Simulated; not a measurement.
# Timings for C2H8SiZn: HF and r²SCAN

C2H8SiZn (SMILES [SiH3]C[CH2][ZnH]) has 12 atoms, and is taken here as neutral and with spin multiplicity 1. A run at the r²SCAN-D4/def2-SVP level (117 basis functions) needed 2.8 s, on 2 threads of an Arm Neoverse V1. Every run below took under ten seconds.

Neighbour distances include: Zn–C 2.02 Å, Si–C 1.90 Å, C–C 1.54 Å, Zn–H 1.55 Å. Single points, run with an electronic-structure code. Hardware for each run: 2 threads of an Arm Neoverse V1.

| Method | Basis | Energy (hartree) | Wall time | Notes |
| --- | --- | --- | --- | --- |
| r²SCAN-D4 | def2-SVP (117 functions) | −2149.37702 | 2.8 s | no search from other starts |
| HF | STO-3G (45 functions) | −2122.22584 | 1.6 s |  |

No ratio is drawn from the two times, since the runs differ in settings.

The r²SCAN-D4/def2-SVP run was launched with `dft run input.yaml --threads 2 --pin off --max-ram 4350MiB --events-out events.jsonl --progress --plain --runs-dir runs`.

Each time is the wall time of a single run on a shared host, where other jobs can slow it. The program was a development build of December 2026, and later builds may differ in speed. Unless noted, its times include a search for a lower state from other starts. Results belong to these settings; their convergence is not shown here.
